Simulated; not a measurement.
# How long does B3LYP take for C2H5BClF?

C2H5BClF has 10 atoms, and is taken here with a charge of −1 and with spin multiplicity 2. A run at the B3LYP/def2-SVP level (99 basis functions) took 6.6 s, on 1 thread of an Arm Neoverse V1. Every run below took under ten seconds.

Neighbour distances include: C–F 1.38 Å, C–C 1.45 Å, B–C 1.59 to 1.84 Å, C–H 1.09 to 1.10 Å. No bond of normal length joins C2H5BF and Cl, which come within 2.48 Å. Single points, run with an electronic-structure code. Settings: def2-SVP (99 functions); unrestricted. Each run used 1 thread of an Arm Neoverse V1.
- PBE: 5.7 s; energy −663.36049 hartree
- B3LYP: 6.6 s; energy −663.81499 hartree

No cost ratio is given, because of searches for a lower state.

The B3LYP run was launched with `dft run job.yaml --threads 1 --pin off --max-ram 3480MiB --events-out events.jsonl --progress --plain --runs-dir runs`.

Times are wall-clock times, each measured once on a host shared with other jobs, which makes it rough. The program was a development build of December 2026, and later builds may differ in speed. Unless noted, its times include a search for a lower state from other starts. Results belong to these settings; their convergence is not shown here.
